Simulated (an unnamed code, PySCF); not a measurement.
# C16H10: results and run times by method

C16H10 (SMILES C1=C2C(=Cc3ccccc32)c2ccccc21) has 26 atoms, and is taken here as neutral and with spin multiplicity 1. An NMR calculation at the PBE0/pcSseg-2 level (716 basis functions) finished in PySCF.

Neighbour distances: C–C 1.37 to 1.47 Å, C–H 1.10 Å. Single points, computed with the unnamed code. Settings: no search from other starts. Each run used 4 threads of an Arm Neoverse V1.

| Method | Basis | Energy (hartree) | Correlation energy (hartree) | HOMO–LUMO gap (eV) | Wall time | Notes |
| --- | --- | --- | --- | --- | --- | --- |
| PBE-D4 | def2-SVP (274 functions) | −614.53096 | – | 1.79 | 6.0 s | started from an earlier run |
| r²SCAN-D4 | def2-TZVP (556 functions) | −615.57499 | – | 1.92 | 37 s | started from an earlier run; also forces |
| HF | 6-31G (164 functions) | −611.46962 | – | 8.17 | 3.7 s |  |
| B3LYP-D4 | 6-31G (164 functions) | −615.62067 | – | 3.05 | 6.0 s |  |
| PBE0-D4 | def2-SVP (274 functions) | −614.57940 | – | 3.31 | 13 s | started from an earlier run |
| MP2 | def2-SVP (274 functions) | −613.29793 | −2.05916 | – | 19 s | 16 frozen orbitals; started from an earlier run |
| RPA@PBE | def2-SVP (274 functions) | −614.29748 | −3.17136 | – | 21 s | 16 frozen orbitals; started from an earlier run |

On like hardware and at like settings, B3LYP-D4/6-31G took about 1.6 times as long as HF/6-31G. No ratio to HF/6-31G is drawn for PBE0-D4/def2-SVP, MP2/def2-SVP or RPA@PBE/def2-SVP, since the runs differ in settings.

Another geometry was used too. Neighbour distances: C–C 1.36 to 1.47 Å, C–H 1.09 Å. NMR calculations, run with PySCF 2.14.0 (with in-house routines). Settings: pcSseg-2 (716 functions); density fitting. Each one ran with 2 threads of an AMD EPYC 9B45 (Zen 5).

| Method | Mean C shielding (ppm) | Mean H shielding (ppm) | HOMO–LUMO gap (eV) |
| --- | --- | --- | --- |
| KT3 | 49.6 | 24.93 | 1.88 |
| PBE0 | 40.7 | 24.44 | 3.38 |

The RPA@PBE/def2-SVP run was launched with `dft run in.yaml --threads 4 --pin off --events-out ev --progress --plain --max-ram 6963MiB`.

Times are wall-clock times, each measured once on a host shared with other jobs, which makes it rough. The unnamed code was a development build of December 2026, and later builds may differ in speed. The results hold for the settings shown, and need not be converged.
